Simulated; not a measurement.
# C7H9P: results and run times by method

C7H9P (SMILES Cc1cccpc1C) has 17 atoms, and is taken here as neutral and with spin multiplicity 1. A run at the CCSD(T)/def2-SVP level (161 basis functions) took 88 s, on 2 threads of an Arm Neoverse V2. Every run below took under five minutes.

Neighbour distances: C–P 1.73 to 1.75 Å, C–C 1.39 to 1.50 Å, C–H 1.09 to 1.10 Å. Single points, run with an electronic-structure code. Each run used 2 threads of an Arm Neoverse V2.

| Method | Basis | Energy (hartree) | Correlation energy (hartree) | Wall time | Notes |
| --- | --- | --- | --- | --- | --- |
| MP2 | def2-TZVPP (385 functions) | −612.44077 | −1.29341 | 26 s | 12 frozen orbitals |
| CCSD(T) | def2-SVP (161 functions) | −611.90903 | −1.17146 | 88 s | 12 frozen orbitals |

No cost ratio is given, since the runs differ in settings.

Another geometry was used too. Neighbour distances: C–P 1.73 to 1.75 Å, C–C 1.38 to 1.50 Å, C–H 1.08 to 1.09 Å. Single point, computed with an electronic-structure code. Settings: def2-SVP (161 functions); no search from other starts. r²SCAN-D4 took 3.3 s on 4 threads of an Arm Neoverse V1. Result: energy −613.01918 hartree.

The CCSD(T)/def2-SVP run was launched with `dft run input.yaml --threads 2 --pin off --max-ram 5220MiB --events-out events.jsonl --progress --plain --runs-dir runs`.

Each time is the wall time of a single run on a host shared with other jobs, which makes it rough. The program was a development build of December 2026, and later builds may differ in speed. Unless noted, its times include a search for a lower state from other starts. Results belong to these settings; their convergence is not shown here.
